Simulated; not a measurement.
# C2H6BNOS: results and run times by method

C2H6BNOS has 12 atoms, and is taken here as neutral and with spin multiplicity 1. A run at the CCSD(T)/def2-TZVPP level (281 basis functions) needed 5.0 min, on 4 threads of an Arm Neoverse V2. Every run below took under ten minutes.

Neighbour distances include: C–S 1.69 Å, C–O 1.33 Å, C–N 1.48 Å, C–C 1.41 Å. Single points, run with an electronic-structure code. Each one ran with 4 threads of an Arm Neoverse V2.

| Method | Basis | Energy (hartree) | Correlation energy (hartree) | HOMO–LUMO gap (eV) | Dipole (D) | Wall time | Notes |
| --- | --- | --- | --- | --- | --- | --- | --- |
| PBE-D4 | def2-TZVPP (281 functions) | −632.47854 | – | 3.23 | 3.84 | 2.6 s | also forces |
| r²SCAN-D4 | def2-TZVPP (281 functions) | −632.77063 | – | 3.60 | 3.90 | 5.5 s | also forces |
| B3LYP-D4 | def2-TZVPP (281 functions) | −632.96514 | – | 4.62 | 3.98 | 4.8 s | also forces |
| PBE0-D4 | def2-TZVPP (281 functions) | −632.52107 | – | 5.00 | – | 3.1 s |  |
| ωB97X-V | def2-TZVPP (281 functions) | −632.78683 | – | 9.11 | – | 8.0 s |  |
| B2PLYP | def2-TZVPP (281 functions) | −632.60553 | – | – | – | 7.0 s | 10 frozen orbitals |
| MP2 | def2-QZVPP (535 functions) | −631.97982 | −1.13309 | – | – | 31 s | 10 frozen orbitals |
| CCSD(T) | def2-TZVPP (281 functions) | −631.96925 | −1.14430 | – | – | 5.0 min | 10 frozen orbitals |

At the same numerical settings on the same kind of machine, r²SCAN-D4/def2-TZVPP took about 2.1 times as long as PBE-D4/def2-TZVPP, and B3LYP-D4/def2-TZVPP about 1.8 times. No ratio to PBE-D4/def2-TZVPP is drawn for the other higher levels, since the runs differ in settings.

The CCSD(T)/def2-TZVPP run was launched with `dft run in.yaml --threads 4 --pin off --events-out ev --progress --plain --max-ram 10444MiB`.

Each time is the wall time of a single run on a shared host, where other jobs can slow it. The program was a development build of December 2026, and later builds may differ in speed. Unless noted, its times include a search for a lower state from other starts. Results belong to these settings; their convergence is not shown here.
